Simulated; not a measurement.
How long does r²SCAN take for C2H2Al2F?

C2H2Al2F (SMILES [F][Al][C]#[C][AlH2]) has 7 atoms, and is taken here as neutral and with spin multiplicity 2. A run at the r²SCAN-D4/def2-SVP level (88 basis functions) took 2.1 s, on 2 threads of an Intel Xeon at 2.7 GHz.

Neighbour distances: Al–F 1.66 Å, Al–C 1.95 to 1.98 Å, C–C 1.23 Å, Al–H 1.55 Å. Single points, computed with an electronic-structure code. Settings: unrestricted. Each one ran with 2 threads of an Intel Xeon at 2.7 GHz.

Method     Basis                    Energy (hartree)  Wall time  Notes
r²SCAN-D4  def2-SVP (88 functions)  −661.65413        2.1 s      no search from other starts
HF         STO-3G (35 functions)    −651.96590        1.1 s

No cost ratio is given, since the runs differ in settings. ⟨S²⟩ of the unrestricted determinant reaches 1.05, against 0.75 for a pure spin state.

The r²SCAN-D4/def2-SVP run was launched with:
    dft run input.yaml --threads 2 --pin off --max-ram 4350MiB --events-out events.jsonl --progress --plain --runs-dir runs

Each time is the wall time of a single run on a shared host, where other jobs can slow it. The program was a development build of December 2026, and later builds may differ in speed. Unless noted, its times include a search for a lower state from other starts. The results hold for the settings shown, and need not be converged.
